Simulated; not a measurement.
# Timings for C6H8Br: r²SCAN, CCSD(T) and more

C6H8Br (SMILES C[C+]1C=CC(Br)C1) has 15 atoms, and is taken here with a charge of +1 and with spin multiplicity 1. A run at the CCSD(T)/def2-SVP level (156 basis functions) finished in 61 s, on 4 threads of an Arm Neoverse V1.

Neighbour distances: C–Br 1.98 Å, C–C 1.38 to 1.53 Å, C–H 1.09 to 1.11 Å. Single points, run with an electronic-structure code. Each one ran with 4 threads of an Arm Neoverse V1.

| Method | Basis | Energy (hartree) | Correlation energy (hartree) | Wall time | Notes |
| --- | --- | --- | --- | --- | --- |
| MP2 | def2-TZVPP (346 functions) | −2805.32044 | −1.22297 | 13 s | 15 frozen orbitals |
| CCSD(T) | def2-SVP (156 functions) | −2804.63529 | −1.10921 | 61 s | 15 frozen orbitals |

No ratio is drawn from the two times, since the runs differ in settings.

Another geometry was used too. Neighbour distances: C–Br 2.02 Å, C–C 1.37 to 1.53 Å, C–H 1.08 to 1.10 Å. Single point, computed with an electronic-structure code. Settings: def2-SVP (156 functions); no search from other starts. r²SCAN-D4 took 2.6 s on 4 threads of an Arm Neoverse V1. Result: energy −2806.68247 hartree.

The CCSD(T)/def2-SVP run was launched with `dft run input.yaml --threads 4 --pin off --max-ram 7830MiB --events-out events.jsonl --progress --plain --runs-dir runs`.

Each time is the wall time of a single run on a host shared with other jobs, which makes it rough. The program was a development build of December 2026, and later builds may differ in speed. Unless noted, its times include a search for a lower state from other starts. Results belong to these settings; their convergence is not shown here.
